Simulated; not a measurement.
# The cost of calculations on CH4S2Si

CH4S2Si (SMILES [SiH3]SC=S) has 8 atoms, and is taken here as neutral and with spin multiplicity 1. A run at the r²SCAN-D4/def2-SVP level (88 basis functions) needed 5.7 s, on 1 thread of an AMD EPYC (Zen 3).

Neighbour distances: Si–S 2.21 Å, C–S 1.63 to 1.70 Å, Si–H 1.45 to 1.46 Å, C–H 1.08 Å. Single points, run with an electronic-structure code. Each run used 1 thread of an AMD EPYC (Zen 3).
- r²SCAN-D4 (def2-SVP, 88 functions; no search from other starts): 5.7 s; energy −1125.91095 hartree
- HF (STO-3G, 36 functions): 1.0 s; energy −1111.65450 hartree

No cost ratio is given, since the runs differ in settings.

The r²SCAN-D4/def2-SVP run was launched with `dft run input.yaml --threads 1 --pin off --max-ram 2610MiB --events-out events.jsonl --progress --plain --runs-dir runs`.

Times are wall-clock times, each measured once on a shared host, where other jobs can slow it. The program was a development build of December 2026, and later builds may differ in speed. Unless noted, its times include a search for a lower state from other starts. The results hold for the settings shown, and need not be converged.
